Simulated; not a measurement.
# C2H7BCl3N at 5 levels of theory: results, times and hardware

C2H7BCl3N has 14 atoms, and is taken here with a charge of +1 and with spin multiplicity 2. A run at the CCSD(T)/def2-SVP level (145 basis functions) needed 14 s, on one NVIDIA H100 GPU and 2 threads of an AMD EPYC 7R13 (Zen 3), building on an earlier run.

Neighbour distances include: B–Cl 1.84 to 1.85 Å, C–N 1.49 Å, B–N 1.66 Å, N–H 1.03 Å. Single points, computed with an electronic-structure code. Settings: no search from other starts.
- PBE-D4 (def2-TZVP, 277 functions; unrestricted; started from an earlier run): 11 s on one NVIDIA H100 GPU and 2 threads of an AMD EPYC 7R13 (Zen 3); energy −1539.76132 hartree
- B3LYP (aug-cc-pVDZ, 236 functions; restricted open-shell; also forces): 26 s on 2 threads of an AMD EPYC 7R13 (Zen 3); energy −1540.49775 hartree
- PBE0-D4 (def2-TZVP, 277 functions; unrestricted): 12 s on one NVIDIA H100 GPU and 2 threads of an AMD EPYC 7R13 (Zen 3); energy −1539.87809 hartree
- PBE-QIDH (def2-TZVP, 277 functions; 19 frozen orbitals; unrestricted; started from an earlier run): 13 s on one NVIDIA H100 GPU and 2 threads of an AMD EPYC 7R13 (Zen 3); energy −1539.56766 hartree
- CCSD(T) (def2-SVP, 145 functions; 19 frozen orbitals; unrestricted; started from an earlier run): 14 s on one NVIDIA H100 GPU and 2 threads of an AMD EPYC 7R13 (Zen 3); energy −1537.74782 hartree, correlation energy −1.06498 hartree

No ratio to PBE-D4/def2-TZVP is drawn for the higher levels, because of different hardware or settings or a start from an earlier run. The T1 diagnostic reaches 0.058, so coupled cluster is less dependable here than usual.

The CCSD(T)/def2-SVP run was launched with `dft run in.yaml --threads 2 --pin off --events-out ev --progress --plain --max-ram 32768MiB --backend cuda --devices 0, --max-vram 18GiB`.

Times are wall-clock times, each measured once on a host shared with other jobs, which makes it rough. Other jobs may have used the GPU too. The times of the program are those of a development build of December 2026. Results belong to these settings; their convergence is not shown here.
